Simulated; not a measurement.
# GeSeSO at 2 levels of theory: results, times and hardware

GeSeSO has 4 atoms, and is taken here as neutral and with spin multiplicity 3, which need not be its ground state. A run at the PBE0/def2-TZVPD level (197 basis functions) finished in 22 s, on 2 threads of an Intel Xeon at 2.7 GHz. Every run below took under a minute.

Neighbour distances include: Ge–Se 2.91 Å, Se–S 2.23 Å, Ge–S 2.31 Å, Se–O 1.80 Å. Single point, run with an electronic-structure code. Settings: def2-TZVPD (197 functions); unrestricted. PBE0 took 22 s on 2 threads of an Intel Xeon at 2.7 GHz. Result: energy −4951.22603 hartree.

Another geometry was used too. Neighbour distances include: Ge–Se 2.92 Å, Se–S 2.22 Å, Ge–S 2.29 Å, Se–O 1.82 Å. Single point, run with an electronic-structure code. Settings: def2-SVP (96 functions); unrestricted; no search from other starts. r²SCAN-D4 took 3.6 s on 2 threads of an Intel Xeon at 2.7 GHz. Result: energy −4951.12269 hartree.

The PBE0/def2-TZVPD run was launched with `dft run input.yaml --threads 2 --pin off --max-ram 4350MiB --events-out events.jsonl --progress --plain --runs-dir runs`.

Each time is the wall time of a single run on a shared host, where other jobs can slow it. The times of the program are those of a development build of December 2026. Unless noted, its times include a search for a lower state from other starts. Results belong to these settings; their convergence is not shown here.
